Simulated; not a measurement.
# What HF and r²SCAN cost for C2H10NSbSi

C2H10NSbSi (SMILES CN(C)[SiH2][SbH2]) has 15 atoms, and is taken here as neutral and with spin multiplicity 1. A run at the r²SCAN-D4/def2-SVP level (136 basis functions) needed 3.9 s, on 2 threads of an Arm Neoverse V2. Every run below took under ten seconds.

Neighbour distances include: Si–Sb 2.55 Å, Si–N 1.73 Å, C–N 1.44 Å, Sb–H 1.69 Å. Single points, computed with an electronic-structure code. Each run used 2 threads of an Arm Neoverse V2.

| Method | Basis | Energy (hartree) | HOMO–LUMO gap (eV) | Wall time | Notes |
| --- | --- | --- | --- | --- | --- |
| r²SCAN-D4 | def2-SVP (136 functions) | −666.50727 | 4.32 | 3.9 s | no search from other starts; core potential |
| HF | STO-3G (61 functions) | −6671.36850 | – | 0.52 s |  |

No ratio is drawn from the two times, since the runs differ in settings.

The r²SCAN-D4/def2-SVP run was launched with `dft run input.yaml --threads 2 --pin off --max-ram 6090MiB --events-out events.jsonl --progress --plain --runs-dir runs`.

Times are wall-clock times, each measured once on a shared host, where other jobs can slow it. The times of the program are those of a development build of December 2026. Unless noted, its times include a search for a lower state from other starts. The results hold for the settings shown, and need not be converged.
